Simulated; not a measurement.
# MgSb2: results and run times by method

The system is a crystal of composition MgSb2. A relaxation of cell and atoms at the r²SCAN level (6 atoms, 6×6×4 k mesh) took 4.8 min, on 1 thread of an Intel Xeon 6975P-C (Granite Rapids).

Starting cell: 6 atoms, space group C2/c, edges of 4.682, 4.682 and 8.082 Å, angles of 102.5°, 102.5° and 63.2°, 25.48 Å³ per atom. Relaxation of cell and atoms, computed with an electronic-structure code. Settings: plane waves to 500 eV with PAW; a 6×6×4 k mesh; no spin polarisation. r²SCAN took 4.8 min on 1 thread of an Intel Xeon 6975P-C (Granite Rapids). Result: relaxed volume 28.49 Å³/atom, no gap.

Starting cell: 6 atoms, space group C2/c, edges of 4.618, 4.618 and 7.981 Å, angles of 102.6°, 102.6° and 63.3°, 24.51 Å³ per atom. Relaxation of cell and atoms, computed with an electronic-structure code. Settings: plane waves to 420 eV with PAW; a 6×6×4 k mesh; no spin polarisation. PBEsol took 5.1 min on 1 thread of an Arm Neoverse V2. Result: relaxed volume 27.86 Å³/atom, no gap.

The r²SCAN run was launched with `dft run input.yaml --threads 1 --pin off --max-ram 2560MiB --backend cpu --events-out ev --progress --plain --runs-dir out`.

Each time is the wall time of a single run on a host shared with other jobs, which makes it rough. The program was a development build of December 2026, and later builds may differ in speed. The results hold for the settings shown, and need not be converged.
